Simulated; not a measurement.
# What r²SCAN and CCSD(T) cost for GeSi3H9Cl

GeSi3H9Cl (SMILES [SiH3][Si]([SiH3])(Cl)[GeH3]) has 14 atoms, and is taken here as neutral and with spin multiplicity 1. A run at the CCSD(T)/def2-SVP level (149 basis functions) took 63 s, on 2 threads of an Intel Xeon at 2.5 GHz (Skylake/Cascade Lake). Every run below took under five minutes.

Neighbour distances include: Ge–Si 2.40 Å, Si–Cl 2.12 Å, Si–Si 2.35 Å, Ge–H 1.55 Å. Single points, computed with an electronic-structure code. Each one ran with 2 threads of an Intel Xeon at 2.5 GHz (Skylake/Cascade Lake).
- MP2 (def2-TZVPP, 342 functions; 29 frozen orbitals): 43 s; energy −3407.82329 hartree, correlation energy −0.82928 hartree
- CCSD(T) (def2-SVP, 149 functions; 29 frozen orbitals): 63 s; energy −3407.03205 hartree, correlation energy −0.76972 hartree

No cost ratio is given, since the runs differ in settings.

Another geometry was used too. Neighbour distances include: Ge–Si 2.37 Å, Si–Cl 2.08 Å, Si–Si 2.34 Å, Ge–H 1.50 Å. Single point, run with an electronic-structure code. Settings: def2-SVP (149 functions); no search from other starts. r²SCAN-D4 took 6.6 s on 2 threads of an Intel Xeon at 2.5 GHz (Skylake/Cascade Lake). Result: energy −3410.33458 hartree, HOMO–LUMO gap 5.31 eV.

The CCSD(T)/def2-SVP run was launched with `dft run input.yaml --threads 2 --pin off --max-ram 5220MiB --events-out events.jsonl --progress --plain --runs-dir runs`.

Each time is the wall time of a single run on a shared host, where other jobs can slow it. The times of the program are those of a development build of December 2026. Unless noted, its times include a search for a lower state from other starts. The results hold for the settings shown, and need not be converged.
